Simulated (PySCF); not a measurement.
# The cost of calculations on C3H5FOS

C3H5FOS (SMILES CS(=O)C=CF) has 11 atoms, and is taken here as neutral and with spin multiplicity 1. An NMR calculation at the PBE0/MINI level (39 basis functions) took 3.6 s in PySCF, on 1 thread of an Arm Neoverse N1. Every run below took under a minute.

Neighbour distances include: S–O 1.46 Å, C–S 1.83 to 1.85 Å, C–F 1.34 Å, C–C 1.32 Å. NMR calculations, computed with PySCF 2.14.0 (with in-house routines). Settings: density fitting. Each run used 1 thread of an Arm Neoverse N1.
- B97-D (pcSseg-1, 134 functions): 25 s; mean C shielding 69.3 ppm, mean H shielding 27.75 ppm, HOMO–LUMO gap 3.96 eV
- PBE0 (MINI, 39 functions): 3.6 s; mean C shielding 128.6 ppm, mean H shielding 26.29 ppm, HOMO–LUMO gap 5.29 eV

No ratio is drawn from the two times, since the runs differ in settings.

Times are wall-clock times, each measured once on a host shared with other jobs, which makes it rough. Results belong to these settings; their convergence is not shown here.
